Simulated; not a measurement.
# The cost of calculations on C2LiNaO

C2LiNaO has 5 atoms, and is taken here as neutral and with spin multiplicity 1. A run at the r²SCAN-D4/def2-SVP level (66 basis functions) needed 2.2 s, on 1 thread of an Arm Neoverse V1. Every run below took under ten seconds.

Neighbour distances include: Na–C 2.14 to 2.52 Å, C–O 1.32 Å, C–C 1.23 Å, Li–O 1.63 Å. Single points, computed with an electronic-structure code. Hardware for each run: 1 thread of an Arm Neoverse V1.

| Method | Basis | Energy (hartree) | Wall time | Notes |
| --- | --- | --- | --- | --- |
| r²SCAN-D4 | def2-SVP (66 functions) | −320.90399 | 2.2 s | no search from other starts |
| HF | STO-3G (29 functions) | −315.73807 | 0.26 s |  |

No cost ratio is given, since the runs differ in settings.

The r²SCAN-D4/def2-SVP run was launched with `dft run input.yaml --threads 1 --pin off --max-ram 2610MiB --events-out events.jsonl --progress --plain --runs-dir runs`.

Each time is the wall time of a single run on a shared host, where other jobs can slow it. The program was a development build of December 2026, and later builds may differ in speed. Unless noted, its times include a search for a lower state from other starts. The results hold for the settings shown, and need not be converged.
